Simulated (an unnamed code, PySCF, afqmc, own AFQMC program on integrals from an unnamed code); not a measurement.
Timings for BO: PBE, CCSDT(Q) and more

BO has 2 atoms, and is taken here with a charge of −1 and with spin multiplicity 3, which need not be its ground state. A run at the CCSDT(Q)/aug-cc-pVDZ level (46 basis functions) finished in 34 s in the unnamed code, on one NVIDIA H100 GPU and 1 thread of an AMD EPYC 7R13 (Zen 3).

Neighbour distances: B–O 1.20 Å. Single points, run with the unnamed code. Settings: unrestricted.

Method    Basis                       Energy (hartree)  Correlation energy (hartree)  Wall time  Hardware                                           Notes
PBE       aug-cc-pVDZ (46 functions)  −99.89644         –                             2.5 s      1 thread, AMD EPYC 7R13 (Zen 3)
r²SCAN    aug-cc-pVDZ (46 functions)  −99.95942         –                             6.0 s      1 thread, AMD EPYC 7R13 (Zen 3)
B3LYP     aug-cc-pVDZ (46 functions)  −100.01292        –                             5.5 s      1 thread, AMD EPYC 7R13 (Zen 3)
PBE0      aug-cc-pVDZ (46 functions)  −99.89206         –                             2.2 s      1 thread, AMD EPYC 7R13 (Zen 3)
ωB97M-V   aug-cc-pVDZ (46 functions)  −99.96911         –                             4.7 s      1 thread, AMD EPYC 7R13 (Zen 3)
B2PLYP    aug-cc-pVDZ (46 functions)  −99.92059         –                             1.5 s      1 thread, AMD EPYC 7R13 (Zen 3)                    2 frozen orbitals
CCSD(T)   def2-TZVPPD (77 functions)  −99.82715         −0.31540                      24 s       1 × NVIDIA H100 + 1 thread, AMD EPYC 7R13 (Zen 3)  2 frozen orbitals
CCSDT(Q)  aug-cc-pVDZ (46 functions)  −99.75776         −0.27017                      34 s       1 × NVIDIA H100 + 1 thread, AMD EPYC 7R13 (Zen 3)  2 frozen orbitals

No ratio to PBE/aug-cc-pVDZ is drawn for the higher levels, because of different hardware or settings or searches for a lower state. The highest filled level lies above zero in at least one run, where the extra charge is then held only by the finite basis.

The geometry is the same as above. Single point, computed with afqmc (an in-house AFQMC program). Settings: aug-cc-pVDZ (46 functions); unrestricted; 10 correlated electrons; integrals made beforehand. AFQMC/CISD (phaseless, with the CISD trial state; statistical error 0.17 millihartree) result: energy −99.75706 hartree.

Neighbour distances: B–O 1.20 Å. Single points, computed with PySCF 2.14.0 (with in-house routines). Settings: unrestricted. Each one ran with 1 thread of an Arm Neoverse V2.

Method        Basis                        Energy (hartree)  Correlation energy (hartree)  Notes
HF            aug-cc-pVTZ (92 functions)   −99.51758         –                             density fitting
B3LYP-D3(BJ)  ma-def2-TZVP (70 functions)  −100.04948        –                             density fitting
MP2           aug-cc-pVTZ (92 functions)   −99.82435         −0.30672                      2 frozen orbitals
CCSD(T)       aug-cc-pVTZ (92 functions)   −99.84026         −0.32263                      2 frozen orbitals

No ratio to HF/aug-cc-pVTZ is drawn for B3LYP-D3(BJ)/ma-def2-TZVP, MP2/aug-cc-pVTZ or CCSD(T)/aug-cc-pVTZ, since the runs differ in settings. The highest filled level lies above zero in at least one run, where the extra charge is then held only by the finite basis. MP2/aug-cc-pVTZ gives 95 % of the correlation energy of CCSD(T)/aug-cc-pVTZ. The T1 diagnostic reaches 0.045, so coupled cluster is less dependable here than usual.

The CCSDT(Q)/aug-cc-pVDZ run was launched with:
    dft run in.yaml --threads 1 --pin off --events-out ev --progress --plain --max-ram 24576MiB --backend cuda --devices 0, --max-vram 18GiB

Each time is the wall time of a single run on a shared host, where other jobs can slow it. Other jobs may have used the GPU too. The times of the unnamed code are those of a development build of December 2026. Unless noted, its times include a search for a lower state from other starts. The results hold for the settings shown, and need not be converged.
